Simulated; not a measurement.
# Timings for AlBH2O2ClF: LDA, CCSD(T) and more

AlBH2O2ClF (SMILES [OH][AlH][O]B(F)Cl) has 8 atoms, and is taken here as neutral and with spin multiplicity 1. A run at the CCSD(T)/def2-TZVPP level (236 basis functions) finished in 1.7 min, on 4 threads of an Arm Neoverse V2. Every run below took under five minutes.

Neighbour distances include: B–Cl 1.77 Å, Al–O 1.68 to 1.70 Å, B–F 1.32 Å, B–O 1.32 Å. Single points, computed with an electronic-structure code. Hardware for each run: 4 threads of an Arm Neoverse V2.

| Method | Basis | Energy (hartree) | Correlation energy (hartree) | HOMO–LUMO gap (eV) | Dipole (D) | Wall time | Notes |
| --- | --- | --- | --- | --- | --- | --- | --- |
| LDA | def2-TZVPP (236 functions) | −974.87532 | – | 6.09 | – | 0.95 s |  |
| BLYP-D4 | def2-TZVPP (236 functions) | −979.37181 | – | 6.13 | – | 1.6 s |  |
| B97M-V | def2-TZVPP (236 functions) | −979.15172 | – | 6.80 | – | 5.5 s |  |
| r²SCAN-D4 | def2-TZVPP (236 functions) | −979.21313 | – | 6.97 | 1.55 | 3.8 s | also forces |
| BHLYP-D4 | def2-TZVPP (236 functions) | −979.29377 | – | 10.62 | – | 2.5 s |  |
| HSE06-D4 | def2-TZVPP (236 functions) | −978.81597 | – | 7.74 | – | 2.8 s |  |
| PBE0-D4 | def2-TZVPP (236 functions) | −978.84216 | – | 8.51 | – | 2.2 s |  |
| B2PLYP | def2-TZVPP (236 functions) | −978.98645 | – | – | – | 4.0 s | 14 frozen orbitals |
| MP2 | def2-QZVPP (428 functions) | −978.06931 | −1.16719 | – | – | 12 s | 14 frozen orbitals |
| RPA@PBE | def2-TZVPP (236 functions) | −978.46199 | −1.66490 | – | – | 3.9 s | 14 frozen orbitals |
| CCSD(T) | def2-TZVPP (236 functions) | −978.00594 | −1.13703 | – | – | 1.7 min | 14 frozen orbitals |

With matching settings and hardware, B2PLYP/def2-TZVPP took about 2.4 times as long as BLYP-D4/def2-TZVPP, RPA@PBE/def2-TZVPP about 2.3 times and CCSD(T)/def2-TZVPP about 63 times. No ratio to BLYP-D4/def2-TZVPP is drawn for r²SCAN-D4/def2-TZVPP or MP2/def2-QZVPP, since the runs differ in settings.

The CCSD(T)/def2-TZVPP run was launched with `dft run in.yaml --threads 4 --pin off --events-out ev --progress --plain --max-ram 10444MiB`.

Each time is the wall time of a single run on a shared host, where other jobs can slow it. The times of the program are those of a development build of December 2026. Unless noted, its times include a search for a lower state from other starts. The results hold for the settings shown, and need not be converged.
